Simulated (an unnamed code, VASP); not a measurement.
# How long does HSE06 take for YSi17N24H?

The system is a supercell of composition YSi17N24H. A run at the HSE06 level (43 atoms, 1×1×1 shifted k mesh) needed 29 s in the unnamed code, on one NVIDIA H100 GPU and 2 threads of an AMD EPYC 7R13 (Zen 3).

Cell: 43 atoms, edges of 7.625, 7.625 and 8.731 Å, angles of 90°, 90° and 120°, 10.22 Å³ per atom. Single point with forces, populations and analysis of states, computed with the unnamed code. Settings: plane waves to 420 eV with PAW; a 1×1×1 shifted k mesh; no spin polarisation; symmetry off. HSE06 took 29 s on one NVIDIA H100 GPU and 2 threads of an AMD EPYC 7R13 (Zen 3). Result: gap 5.68 eV, largest force 0.697 eV/Å.

The forces show that the atoms are well away from equilibrium.

The cell is the same as above. Single point with forces and stress, run with VASP 6.6.1. Settings: plane waves to 520 eV with PAW (H, N, Si, Y_sv); a 1×1×1 shifted k mesh; no spin polarisation; symmetry off. PBEsol result: gap 4.16 eV, pressure 2.8 GPa, largest force 0.196 eV/Å.

The HSE06 run was launched with `dft run in.yaml --threads 2 --pin off --max-ram 20900MiB --runs-dir r --events-out ev --progress --plain --backend cuda --devices 0, --max-vram 18GiB`.

Times are wall-clock times, each measured once on a shared host, where other jobs can slow it. Other jobs may have used the GPU too. The times of the unnamed code are those of a development build of December 2026. Gaps lie between the cell's highest filled and lowest empty level on the k mesh. The 1×1×1 mesh is coarse, and a denser one would cost more. The results hold for the settings shown, and need not be converged.
